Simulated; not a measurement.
CH3Cu at 10 levels of theory: results, times and hardware

CH3Cu has 5 atoms, and is taken here with a charge of +1 and with spin multiplicity 2. A run at the CCSDT(Q)/def2-SVP level (60 basis functions) took 38 s, on one NVIDIA H100 GPU and 2 threads of an AMD EPYC 7R13 (Zen 3). Every run below took under a minute.

Neighbour distances: Cu–C 1.99 Å, C–H 1.09 Å. Single points, run with an electronic-structure code. Settings: def2-SVP (60 functions).

Method    Energy (hartree)  Correlation energy (hartree)  Wall time  Hardware                                            Notes
PBE       −1679.51327       –                             3.7 s      1 thread, AMD EPYC 7R13 (Zen 3)                     unrestricted
r²SCAN    −1679.78318       –                             10 s       1 thread, AMD EPYC 7R13 (Zen 3)                     unrestricted; also forces
HF        −1678.00379       –                             3.1 s      1 thread, AMD EPYC 7R13 (Zen 3)                     unrestricted
B3LYP     −1679.87308       –                             2.5 s      1 thread, AMD EPYC 7R13 (Zen 3)                     unrestricted
PBE0      −1679.53013       –                             2.4 s      1 thread, AMD EPYC 7R13 (Zen 3)                     unrestricted; also forces
ωB97M-V   −1679.70223       –                             11 s       1 thread, AMD EPYC 7R13 (Zen 3)                     unrestricted; also forces
PBE-QIDH  −1679.19527       –                             6.5 s      1 thread, AMD EPYC 7R13 (Zen 3)                     10 frozen orbitals; unrestricted
RPA@PBE   −1678.57879       −0.61767                      4.9 s      1 thread, AMD EPYC 7R13 (Zen 3)                     10 frozen orbitals; unrestricted
CCSD(T)   −1678.42614       −0.42640                      26 s       1 thread, AMD EPYC 7R13 (Zen 3)                     10 frozen orbitals; restricted open-shell; also forces
CCSDT(Q)  −1678.42510       −0.42130                      38 s       1 × NVIDIA H100 + 2 threads, AMD EPYC 7R13 (Zen 3)  10 frozen orbitals; unrestricted

No ratio to PBE is drawn for the higher levels, because of different hardware or settings or searches for a lower state. The T1 diagnostic reaches 0.048, so coupled cluster is less dependable here than usual.

The CCSDT(Q) run was launched with:
    dft run in.yaml --threads 2 --pin off --events-out ev --progress --plain --max-ram 24576MiB --backend cuda --devices 0, --max-vram 18GiB

Times are wall-clock times, each measured once on a shared host, where other jobs can slow it. Other jobs may have used the GPU too. The program was a development build of December 2026, and later builds may differ in speed. Unless noted, its times include a search for a lower state from other starts. Results belong to these settings; their convergence is not shown here.
